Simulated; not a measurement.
Timings for C4H2Cl2Ti: MP2 and CCSD(T)

C4H2Cl2Ti has 9 atoms, and is taken here as neutral and with spin multiplicity 3, which need not be its ground state. A run at the CCSD(T)/def2-SVP level (133 basis functions) finished in 5.5 min, on 2 threads of an Arm Neoverse V2. Every run below took under ten minutes.

Neighbour distances: Ti–Cl 2.21 to 2.22 Å, Ti–C 2.12 to 2.25 Å, C–C 1.23 to 1.36 Å, C–H 1.08 to 1.09 Å. Single points, run with an electronic-structure code. Settings: unrestricted. Each one ran with 2 threads of an Arm Neoverse V2.

Method   Basis                       Energy (hartree)  Correlation energy (hartree)  Wall time  Notes
MP2      def2-TZVPP (300 functions)  −1921.46669       −1.29510                      5.9 min    19 frozen orbitals
CCSD(T)  def2-SVP (133 functions)    −1920.65170       −1.08534                      5.5 min    19 frozen orbitals

No ratio is drawn from the two times, since the runs differ in settings. ⟨S²⟩ of the unrestricted determinant reaches 2.55, against 2.00 for a pure spin state. The T1 diagnostic reaches 0.046, so coupled cluster is less dependable here than usual.

The CCSD(T)/def2-SVP run was launched with:
    dft run input.yaml --threads 2 --pin off --max-ram 6090MiB --events-out events.jsonl --progress --plain --runs-dir runs

Each time is the wall time of a single run on a shared host, where other jobs can slow it. The program was a development build of December 2026, and later builds may differ in speed. Unless noted, its times include a search for a lower state from other starts. The results hold for the settings shown, and need not be converged.
